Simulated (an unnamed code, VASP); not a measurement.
Timings for Ti16NO31: HSE06 and more

The system is a supercell of composition Ti16NO31 with a charge of −1 per cell. A run at the HSE06 level (48 atoms, 1×1×1 shifted k mesh) needed 15 s in the unnamed code, on one NVIDIA H100 GPU and 4 threads of an AMD EPYC 7R13 (Zen 3).

Cell: 48 atoms, edges of 9.183, 9.183 and 5.878 Å, angles of 90°, 10.33 Å³ per atom. Single points with forces, populations and analysis of states, run with the unnamed code. Settings: a 1×1×1 shifted k mesh; no spin polarisation; symmetry off. Each one ran with one NVIDIA H100 GPU and 4 threads of an AMD EPYC 7R13 (Zen 3).

Method  Basis        Gap (eV)  Largest force (eV/Å)  Wall time
r²SCAN  PAW, 500 eV  2.31      0.051                 3.7 s
HSE06   PAW, 420 eV  3.34      0.240                 15 s

No cost ratio is given, since the runs differ in settings.

The cell is the same as above. Single points with forces and stress, computed with VASP 6.6.1. Settings: a 1×1×1 shifted k mesh; no spin polarisation; symmetry off. Each one ran with 1 MPI rank on an Intel Xeon Platinum 8259CL (Cascade Lake).

Method  Basis                      Largest force (eV/Å)
PBEsol  PAW (N, O, Ti_sv), 520 eV  0.078
r²SCAN  PAW (N, O, Ti_sv), 580 eV  0.118

The HSE06 run was launched with:
    dft run in.yaml --threads 4 --pin off --max-ram 42750MiB --runs-dir r --events-out ev --progress --plain --backend cuda --devices 0, --max-vram 37GiB

Times are wall-clock times, each measured once on a shared host, where other jobs can slow it. Other jobs may have used the GPU too. The times of the unnamed code are those of a development build of December 2026. Gaps lie between the cell's highest filled and lowest empty level on the k mesh. The 1×1×1 mesh is coarse, and a denser one would cost more. Results belong to these settings; their convergence is not shown here.
